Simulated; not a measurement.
# Mg3S2 at 2 levels of theory: results, times and hardware

The system is a crystal of composition Mg3S2. A run at the r²SCAN level (5 atoms, 14×14×14 k mesh) took 23 s, on 1 thread of an AMD EPYC 9R45 (Zen 5).

Cell: 5 atoms, space group I4/mmm, edges of 8.034 Å, angles of 153.9°, 153.9° and 37.2°, 19.98 Å³ per atom. Single points with forces and stress, computed with an electronic-structure code. Settings: a 14×14×14 k mesh; no spin polarisation. Each one ran with 1 thread of an AMD EPYC 9R45 (Zen 5).
- PBE (plane waves to 420 eV with PAW; also bands on a path, DOS, Bader charges, populations and fields on a grid): 84 s; gap 0.43 eV, pressure 0.0 GPa, largest force 0.001 eV/Å
- r²SCAN (plane waves to 500 eV with PAW): 23 s; gap 0.53 eV, pressure −1.1 GPa, largest force 0.078 eV/Å

No ratio is drawn from the two times, since the runs differ in settings.

The r²SCAN run was launched with `dft run input.yaml --threads 1 --pin off --max-ram 2560MiB --backend cpu --events-out ev --progress --plain --runs-dir out`.

Each time is the wall time of a single run on a shared host, where other jobs can slow it. The times of the program are those of a development build of December 2026. Gaps are read on the k mesh, which can miss the band edges. The results hold for the settings shown, and need not be converged.
